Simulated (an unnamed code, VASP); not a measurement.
# MoSi2 at 2 levels of theory: results, times and hardware

The system is a crystal of composition MoSi2. A relaxation of cell and atoms at the r²SCAN+rVV10 level (9 atoms, 8×4×4 k mesh) took 2.3 h in VASP, with 1 MPI rank on an Intel Xeon.

Starting cell: 9 atoms, space group P-62m, edges of 3.154, 6.881 and 6.883 Å, angles of 60°, 90° and 90°, 14.38 Å³ per atom. Relaxation of cell and atoms, computed with VASP 6.6.1. Settings: plane waves to 550 eV with PAW (Mo_sv, Si); an 8×4×4 k mesh; no spin polarisation. r²SCAN+rVV10 took 2.3 h with 1 MPI rank on an Intel Xeon. Result: relaxed volume 14.56 Å³/atom, no gap.

The time of r²SCAN+rVV10 includes a first relaxation with PBE, which took 25 min.

Starting cell: 18 atoms, space group P1, edges of 6.344, 6.874 and 6.960 Å, angles of 58.8°, 90.3° and 90.5°, 14.43 Å³ per atom. Relaxation of cell and atoms, run with the unnamed code. Further output: fields on a grid. Settings: plane waves to 420 eV with PAW; a 4×4×4 k mesh; no spin polarisation; PBEsol. Result: relaxed volume 14.22 Å³/atom, no gap.

Each step of the r²SCAN+rVV10 run was launched with `mpirun -np 1 vasp_std > vasp.out`.

Each time is the wall time of a single run on a host shared with other jobs, which makes it rough. The unnamed code was a development build of December 2026. Results belong to these settings; their convergence is not shown here.
